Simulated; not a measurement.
# What PBE and HSE06 cost for LiIn63P63

The system is a supercell of composition LiIn63P63. A run at the HSE06 level (127 atoms, 1×1×1 shifted k mesh) took 4.3 min, on one NVIDIA H100 GPU and 4 threads of an AMD EPYC 7R13 (Zen 3), building on an earlier run. Every run below took under five minutes.

Cell: 127 atoms, edges of 16.711 Å, angles of 60°, 25.98 Å³ per atom. Single points with forces, run with an electronic-structure code. Settings: spin-polarised; total moment held. Hardware for each run: one NVIDIA H100 GPU and 4 threads of an AMD EPYC 7R13 (Zen 3).

| Method | Basis | k mesh | Gap (eV) | Largest force (eV/Å) | Net moment (μB) | Wall time | Notes |
| --- | --- | --- | --- | --- | --- | --- | --- |
| PBE | PAW (an earlier set), 420 eV | 2×2×2 shifted | none | 0.120 | 1.00 | 1.7 min | started from an earlier run; also populations, field gradients and analysis of states |
| r²SCAN | PAW (an earlier set), 500 eV | 2×2×2 shifted | none | 0.192 | 1.00 | 81 s |  |
| HSE06 | PAW (an earlier set), 420 eV | 1×1×1 shifted | – | 0.221 | – | 4.3 min | started from an earlier run; also populations, field gradients and analysis of states |

No ratio to PBE is drawn for r²SCAN or HSE06, since the runs differ in settings. At one k point in this cell, the results of HSE06 may be off.

Times are wall-clock times, each measured once on a shared host, where other jobs can slow it. Other jobs may have used the GPU too. The program was a development build of December 2026, and later builds may differ in speed. With spin, its times can include a search for a lower state. Results belong to these settings; their convergence is not shown here.
